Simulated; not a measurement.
# C2H9OSbSi at 2 levels of theory: results, times and hardware

C2H9OSbSi has 14 atoms, and is taken here with a charge of +1 and with spin multiplicity 2. A run at the r²SCAN0/def2-TZVP level (234 basis functions) took 10 s, on 4 threads of an Intel Xeon Platinum 8259CL (Cascade Lake). Every run below took under a minute.

Neighbour distances include: Si–Sb 2.59 Å, Sb–O 1.99 Å, C–Sb 2.15 Å, C–O 1.40 Å. Single points with forces, computed with an electronic-structure code. Settings: restricted open-shell; core potential. Hardware for each run: 4 threads of an Intel Xeon Platinum 8259CL (Cascade Lake).
- RPBE-D4 (def2-mTZVPP, 170 functions): 6.5 s; energy −686.42519 hartree
- r²SCAN0 (def2-TZVP, 234 functions; no search from other starts): 10 s; energy −686.27818 hartree

No cost ratio is given, since the runs differ in settings.

The r²SCAN0/def2-TZVP run was launched with `dft run in.yaml --threads 4 --pin off --events-out ev --progress --plain --max-ram 11315MiB`.

Each time is the wall time of a single run on a host shared with other jobs, which makes it rough. The program was a development build of December 2026, and later builds may differ in speed. Unless noted, its times include a search for a lower state from other starts. Results belong to these settings; their convergence is not shown here.
